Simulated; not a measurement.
# What r²SCAN and CCSD(T) cost for BSiH3S

BSiH3S (SMILES [SiH3]B=S) has 6 atoms, and is taken here as neutral and with spin multiplicity 1. A run at the CCSD(T)/def2-TZVPP level (157 basis functions) took 12 s, on 2 threads of an Arm Neoverse V1. Every run below took under a minute.

Neighbour distances: B–S 1.60 Å, B–Si 1.99 Å, Si–H 1.48 Å. Single points, computed with an electronic-structure code. Each run used 2 threads of an Arm Neoverse V1.

| Method | Basis | Energy (hartree) | Correlation energy (hartree) | HOMO–LUMO gap (eV) | Dipole (D) | Wall time | Notes |
| --- | --- | --- | --- | --- | --- | --- | --- |
| PBE0 | def2-TZVPD (153 functions) | −714.07364 | – | 6.70 | 1.74 | 2.6 s | also forces |
| CCSD(T) | def2-TZVPP (157 functions) | −713.38689 | −0.44709 | – | – | 12 s | 11 frozen orbitals |

No cost ratio is given, since the runs differ in settings.

Another geometry was used too. Neighbour distances: B–S 1.60 Å, B–Si 1.95 Å, Si–H 1.47 Å. Single point, computed with an electronic-structure code. Settings: def2-SVP (65 functions); no search from other starts. r²SCAN-D4 took 0.89 s on 2 threads of an Arm Neoverse V1. Result: energy −714.04007 hartree.

The CCSD(T)/def2-TZVPP run was launched with `dft run input.yaml --threads 2 --pin off --max-ram 4350MiB --events-out events.jsonl --progress --plain --runs-dir runs`.

Times are wall-clock times, each measured once on a host shared with other jobs, which makes it rough. The program was a development build of December 2026, and later builds may differ in speed. Unless noted, its times include a search for a lower state from other starts. Results belong to these settings; their convergence is not shown here.
